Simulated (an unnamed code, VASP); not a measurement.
# Timings for PbCl: PBE and r²SCAN

The system is a crystal of composition PbCl. A run at the r²SCAN level (2 atoms, 10×10×10 k mesh) finished in 71 s in VASP, with 1 MPI rank on an AMD EPYC 9R45 (Zen 5).

Starting cell: 2 atoms, space group Fm-3m, edges of 4.336 Å, angles of 60°, 28.81 Å³ per atom. Relaxation of cell and atoms, run with the unnamed code. Settings: plane waves to 420 eV with PAW; a 16×16×16 k mesh; no spin polarisation; PBE. Result: relaxed volume 31.58 Å³/atom, no gap.

Another cell: 2 atoms, space group Fm-3m, edges of 4.305 Å, angles of 60°, 28.21 Å³ per atom. Single point with populations, computed with VASP 6.6.1. Settings: plane waves to 520 eV with PAW (Cl, Pb_d); a 10×10×10 k mesh; no spin polarisation. r²SCAN took 71 s with 1 MPI rank on an AMD EPYC 9R45 (Zen 5). Result: no gap, pressure 3.7 GPa.

The time of r²SCAN includes a first step with PBE, which took 14 s.

Each step of the r²SCAN run was launched with `mpirun -np 1 vasp_std > vasp.out`.

Times are wall-clock times, each measured once on a host shared with other jobs, which makes it rough. The unnamed code was a development build of December 2026. Results belong to these settings; their convergence is not shown here.
